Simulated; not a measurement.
# Cu4Te at 6 levels of theory: results, times and hardware

Cu4Te has 5 atoms, and is taken here as neutral and with spin multiplicity 3, which need not be its ground state. A run at the MP2/def2-TZVP level (230 basis functions) needed 20 s, on 4 threads of an Arm Neoverse V2, building on an earlier run.

Neighbour distances: Cu–Te 2.52 to 2.54 Å, Cu–Cu 2.31 to 2.77 Å. Single points, computed with an electronic-structure code. Settings: unrestricted; no search from other starts. Each one ran with 4 threads of an Arm Neoverse V2.

| Method | Basis | Energy (hartree) | Correlation energy (hartree) | Wall time | Notes |
| --- | --- | --- | --- | --- | --- |
| PBE-D4 | def2-TZVP (230 functions) | −6829.28598 | – | 8.0 s | core potential; started from an earlier run |
| r²SCAN-D4 | def2-TZVP (230 functions) | −6830.30172 | – | 26 s | core potential; started from an earlier run |
| HF | STO-3G (99 functions) | −13029.27211 | – | 27 s |  |
| B3LYP-D4 | def2-TZVP (230 functions) | −6830.51416 | – | 18 s | core potential; started from an earlier run |
| PBE0-D4 | def2-TZVP (230 functions) | −6829.26057 | – | 19 s | core potential; started from an earlier run |
| MP2 | def2-TZVP (230 functions) | −6824.99509 | −2.22086 | 20 s | 40 frozen orbitals; core potential; started from an earlier run |

No ratio to PBE-D4/def2-TZVP is drawn for the higher levels, because of a start from an earlier run. ⟨S²⟩ of the unrestricted determinant reaches 7.09, against 2.00 for a pure spin state.

The MP2/def2-TZVP run was launched with `dft run in.yaml --threads 4 --pin off --events-out ev --progress --plain --max-ram 4787MiB`.

Times are wall-clock times, each measured once on a shared host, where other jobs can slow it. The times of the program are those of a development build of December 2026. Results belong to these settings; their convergence is not shown here.
